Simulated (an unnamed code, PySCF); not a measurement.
# C2H8FNSi: results and run times by method

C2H8FNSi (SMILES CN(C)[SiH2]F) has 13 atoms, and is taken here as neutral and with spin multiplicity 1. A run at the CCSD(T)/def2-TZVPP level (278 basis functions) took 3.4 min in the unnamed code, on 4 threads of an Arm Neoverse V2.

Neighbour distances include: Si–F 1.61 Å, Si–N 1.70 Å, C–N 1.44 Å, Si–H 1.48 Å. Single points, computed with the unnamed code. Each run used 4 threads of an Arm Neoverse V2.

| Method | Basis | Energy (hartree) | Correlation energy (hartree) | HOMO–LUMO gap (eV) | Dipole (D) | Wall time | Notes |
| --- | --- | --- | --- | --- | --- | --- | --- |
| LDA | def2-TZVPP (278 functions) | −522.28189 | – | 5.39 | – | 1.2 s |  |
| revPBE-D4 | def2-TZVPP (278 functions) | −525.18504 | – | 5.59 | – | 1.9 s |  |
| B97M-V | def2-TZVPP (278 functions) | −525.18203 | – | 6.04 | – | 9.0 s |  |
| r²SCAN-D4 | def2-TZVPP (278 functions) | −525.15270 | – | 6.23 | 2.02 | 4.5 s | also forces |
| BHLYP-D4 | def2-TZVPP (278 functions) | −525.19573 | – | 9.66 | – | 3.1 s |  |
| HSE06-D4 | def2-TZVPP (278 functions) | −524.90602 | – | 6.90 | – | 3.2 s |  |
| PBE0-D4 | def2-TZVPP (278 functions) | −524.92538 | – | 7.68 | – | 2.7 s |  |
| B2PLYP | def2-TZVPP (278 functions) | −525.00844 | – | – | – | 6.0 s | 9 frozen orbitals |
| MP2 | def2-QZVPP (538 functions) | −524.43876 | −1.00981 | – | – | 24 s | 9 frozen orbitals |
| RPA@PBE | def2-TZVPP (278 functions) | −524.89075 | −1.54378 | – | – | 5.5 s | 9 frozen orbitals |
| CCSD(T) | def2-TZVPP (278 functions) | −524.42549 | −1.01765 | – | – | 3.4 min | 9 frozen orbitals |

At the same numerical settings on the same kind of machine, B2PLYP/def2-TZVPP took about 5.0 times as long as LDA/def2-TZVPP, RPA@PBE/def2-TZVPP about 4.6 times and CCSD(T)/def2-TZVPP about 170 times. No ratio to LDA/def2-TZVPP is drawn for r²SCAN-D4/def2-TZVPP or MP2/def2-QZVPP, since the runs differ in settings.

Another geometry was used too. Neighbour distances include: Si–F 1.63 Å, Si–N 1.71 Å, C–N 1.44 Å, Si–H 1.49 Å. NMR calculations, run with PySCF 2.14.0 (with in-house routines). Settings: pcSseg-2 (299 functions); density fitting. Each one ran with 1 thread of an Arm Neoverse V1.

| Method | Mean C shielding (ppm) | Mean H shielding (ppm) | HOMO–LUMO gap (eV) |
| --- | --- | --- | --- |
| PBE | 136.8 | 27.77 | 5.26 |
| B3LYP | 137.7 | 28.11 | 6.82 |

The CCSD(T)/def2-TZVPP run was launched with `dft run in.yaml --threads 4 --pin off --events-out ev --progress --plain --max-ram 10444MiB`.

Times are wall-clock times, each measured once on a host shared with other jobs, which makes it rough. The unnamed code was a development build of December 2026, and later builds may differ in speed. Unless noted, its times include a search for a lower state from other starts. The results hold for the settings shown, and need not be converged.
